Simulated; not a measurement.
Timings for Al2N2H8: PBE, PBE0 and more

Al2N2H8 has 12 atoms, and is taken here as neutral and with spin multiplicity 3, which need not be its ground state. A run at the PBE0-D4/def2-TZVP level (184 basis functions) needed 17 s, on 4 threads of an Arm Neoverse V2. Every run below took under a minute.

Neighbour distances: Al–Al 2.85 Å, Al–N 1.97 Å, Al–H 1.60 Å, N–H 1.02 Å. Single points, run with an electronic-structure code. Settings: def2-TZVP (184 functions); unrestricted; no search from other starts. Each run used 4 threads of an Arm Neoverse V2.

Method     Energy (hartree)  Wall time  Notes
PBE-D4     −598.73749        4.4 s      started from an earlier run
r²SCAN-D4  −599.02815        11 s       started from an earlier run
PBE0-D4    −598.77328        17 s

No ratio to PBE-D4 is drawn for r²SCAN-D4 or PBE0-D4, because of different settings or a start from an earlier run.

The PBE0-D4 run was launched with:
    dft run in.yaml --threads 4 --pin off --events-out ev --progress --plain --max-ram 3916MiB

Each time is the wall time of a single run on a shared host, where other jobs can slow it. The program was a development build of December 2026, and later builds may differ in speed. The results hold for the settings shown, and need not be converged.
